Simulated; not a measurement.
CH5GeLi at 2 levels of theory: results, times and hardware

CH5GeLi has 8 atoms, and is taken here as neutral and with spin multiplicity 1. A run at the r²SCAN-D4/def2-SVP level (80 basis functions) took 2.6 s, on 1 thread of an Arm Neoverse V1. Every run below took under ten seconds.

Neighbour distances: Ge–C 2.03 Å, Li–Ge 2.60 Å, C–H 1.09 Å, Li–H 1.56 to 1.68 Å. Single points, run with an electronic-structure code. Each one ran with 1 thread of an Arm Neoverse V1.

Method     Basis                    Energy (hartree)  Wall time  Notes
r²SCAN-D4  def2-SVP (80 functions)  −2125.26586       2.6 s      no search from other starts
HF         STO-3G (33 functions)    −2099.33287       0.20 s

No cost ratio is given, since the runs differ in settings.

The r²SCAN-D4/def2-SVP run was launched with:
    dft run input.yaml --threads 1 --pin off --max-ram 2610MiB --events-out events.jsonl --progress --plain --runs-dir runs

Each time is the wall time of a single run on a shared host, where other jobs can slow it. The program was a development build of December 2026, and later builds may differ in speed. Unless noted, its times include a search for a lower state from other starts. The results hold for the settings shown, and need not be converged.
